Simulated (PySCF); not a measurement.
# How long does B3LYP take for C3H7AlSi?

C3H7AlSi (SMILES C#[C][AlH][CH2][SiH3]) has 12 atoms, and is taken here as neutral and with spin multiplicity 1. An NMR calculation at the B3LYP/pcSseg-2 level (292 basis functions) finished in 46 s in PySCF, on 1 thread of an Arm Neoverse V1. Every run below took under five minutes.

Neighbour distances include: Si–C 1.88 Å, Al–C 1.92 to 1.95 Å, C–C 1.22 Å, Si–H 1.50 Å. NMR calculations, computed with PySCF 2.14.0 (with in-house routines). Settings: pcSseg-2 (292 functions); density fitting. Each run used 1 thread of an Arm Neoverse V1.

| Method | Mean C shielding (ppm) | Mean H shielding (ppm) | HOMO–LUMO gap (eV) | Wall time |
| --- | --- | --- | --- | --- |
| KT3 | 121.5 | 28.65 | 4.36 | 52 s |
| PBE | 112.1 | 28.33 | 4.25 | 50 s |
| B3LYP | 112.0 | 28.69 | 5.79 | 46 s |
| LC-ωPBE | 117.7 | 28.70 | 10.94 | 63 s |
| PBE0 | 116.2 | 28.51 | 6.22 | 40 s |

With matching settings and hardware, PBE0 took about 0.79 times as long as PBE. A ratio under one can come from fewer iterations or a quieter host.

Each time is the wall time of a single run on a shared host, where other jobs can slow it. Results belong to these settings; their convergence is not shown here.
